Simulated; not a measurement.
# CH3F4Si: results and run times by method

CH3F4Si has 9 atoms, and is taken here as neutral and with spin multiplicity 2. A run at the CCSD(T)/def2-TZVPP level (239 basis functions) took 10 s, on one NVIDIA H100 GPU and 4 threads of an AMD EPYC 7R13 (Zen 3). Every run below took under a minute.

Neighbour distances: Si–F 1.56 Å, C–H 1.08 Å. No bond of normal length joins SiF4 and CH3, which come within 3.05 Å. The geometry need not be a minimum. Single points, run with an electronic-structure code. Settings: unrestricted.

| Method | Basis | Energy (hartree) | Correlation energy (hartree) | Wall time | Hardware | Notes |
| --- | --- | --- | --- | --- | --- | --- |
| BLYP-D4 | def2-TZVPP (239 functions) | −729.15181 | – | 3.3 s | 4 threads, AMD EPYC 7R13 (Zen 3) |  |
| PBE-D4 | def2-TZVPP (239 functions) | −728.60496 | – | 2.8 s | 4 threads, AMD EPYC 7R13 (Zen 3) |  |
| B97M-V | def2-TZVPP (239 functions) | −728.97842 | – | 7.5 s | 4 threads, AMD EPYC 7R13 (Zen 3) |  |
| r²SCAN-D4 | def2-TZVPP (239 functions) | −728.99057 | – | 5.0 s | 4 threads, AMD EPYC 7R13 (Zen 3) |  |
| HF | STO-3G (37 functions) | −716.92274 | – | 0.20 s | 4 threads, AMD EPYC 7R13 (Zen 3) |  |
| B3LYP-D4 | def2-TZVPP (239 functions) | −729.22681 | – | 3.3 s | 4 threads, AMD EPYC 7R13 (Zen 3) |  |
| PBE0-D4 | def2-TZVPP (239 functions) | −728.64305 | – | 3.7 s | 4 threads, AMD EPYC 7R13 (Zen 3) |  |
| ωB97M-V | def2-TZVPP (239 functions) | −729.05943 | – | 9.5 s | 4 threads, AMD EPYC 7R13 (Zen 3) |  |
| PBE-QIDH | def2-TZVPP (239 functions) | −728.51369 | – | 5.0 s | 4 threads, AMD EPYC 7R13 (Zen 3) | 10 frozen orbitals |
| MP2 | def2-QZVPP (445 functions) | −728.17031 | −1.37964 | 3.5 s | 1 × NVIDIA H100 + 4 threads, AMD EPYC 7R13 (Zen 3) | 10 frozen orbitals |
| RPA@PBE | def2-TZVPP (239 functions) | −728.61725 | −1.93187 | 5.0 s | 4 threads, AMD EPYC 7R13 (Zen 3) | 10 frozen orbitals |
| CCSD(T) | def2-TZVPP (239 functions) | −728.07724 | −1.31845 | 10 s | 1 × NVIDIA H100 + 4 threads, AMD EPYC 7R13 (Zen 3) | 10 frozen orbitals |

No ratio to PBE-D4/def2-TZVPP is drawn for the higher levels, because of different hardware or settings or searches for a lower state.

Neighbour distances at the start: Si–F 1.56 to 1.63 Å, C–H 1.06 to 1.10 Å. No bond of normal length joins SiF4 and CH3, which come within 2.15 Å. Geometry optimisation, computed with an electronic-structure code. Settings: def2-TZVP (210 functions); unrestricted. PBE0-D4 took 24 s on one NVIDIA H100 GPU and 4 threads of an AMD EPYC 7R13 (Zen 3). Result: energy −728.64184 hartree, dipole 0.37 D.

The CCSD(T)/def2-TZVPP run was launched with `dft run in.yaml --threads 4 --pin off --events-out ev --progress --plain --max-ram 46080MiB --backend cuda --devices 0, --max-vram 37GiB`.

Times are wall-clock times, each measured once on a host shared with other jobs, which makes it rough. Other jobs may have used the GPU too. The times of the program are those of a development build of December 2026. Unless noted, its times include a search for a lower state from other starts. Results belong to these settings; their convergence is not shown here.
